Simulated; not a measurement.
# Timings for Y2Al: PBE and r²SCAN

The system is a crystal of composition Y2Al. A relaxation of cell and atoms at the r²SCAN level (12 atoms, 6×8×4 k mesh) needed 2.9 min, on 4 threads of an Arm Neoverse V1.

Starting cell: 12 atoms, space group Pnma, edges of 6.609, 5.113 and 9.490 Å, angles of 90°, 26.72 Å³ per atom. Relaxations of cell and atoms, computed with an electronic-structure code. Settings: a 6×8×4 k mesh; no spin polarisation.
- PBE (plane waves to 420 eV with PAW; also fields on a grid): 4.1 min on 1 thread of an Arm Neoverse V2; relaxed volume 26.67 Å³/atom, no gap
- r²SCAN (plane waves to 500 eV with PAW): 2.9 min on 4 threads of an Arm Neoverse V1; relaxed volume 26.74 Å³/atom, no gap

No ratio is drawn from the two times, since the runs differ in hardware and settings.

The r²SCAN run was launched with `dft run input.yaml --threads 4 --pin off --max-ram 8192MiB --backend cpu --events-out ev --progress --plain --runs-dir out`.

Each time is the wall time of a single run on a shared host, where other jobs can slow it. The times of the program are those of a development build of December 2026. Results belong to these settings; their convergence is not shown here.
